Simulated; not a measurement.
# Timings for CH4BNSi: PBE and PBE0

CH4BNSi (SMILES B=CN=[SiH2]) has 8 atoms, and is taken here as neutral and with spin multiplicity 1. A geometry optimisation at the PBE0-D4/def2-TZVP level (154 basis functions) needed 2.4 min, on 2 threads of an Intel Xeon Platinum 8259CL (Cascade Lake). Every run below took under five minutes.

Neighbour distances at the start include: Si–N 1.61 Å, C–N 1.38 Å, B–C 1.39 Å, Si–H 1.45 to 1.47 Å. Geometry optimisations, run with an electronic-structure code.

| Method | Basis | Energy (hartree) | Dipole (D) | Wall time | Hardware |
| --- | --- | --- | --- | --- | --- |
| PBE | def2-SVP (80 functions) | −409.05142 | 0.63 | 2.4 min | 1 thread, AMD EPYC (Zen 3) |
| PBE0-D4 | def2-TZVP (154 functions) | −409.31558 | 0.14 | 2.4 min | 2 threads, Intel Xeon Platinum 8259CL (Cascade Lake) |

No cost ratio is given, since the runs differ in hardware and settings.

The PBE0-D4/def2-TZVP run was launched with `dft run in.yaml --threads 2 --pin off --events-out ev --progress --plain --max-ram 4352MiB`.

Times are wall-clock times, each measured once on a host shared with other jobs, which makes it rough. The program was a development build of December 2026, and later builds may differ in speed. Unless noted, its times include a search for a lower state from other starts. Results belong to these settings; their convergence is not shown here.
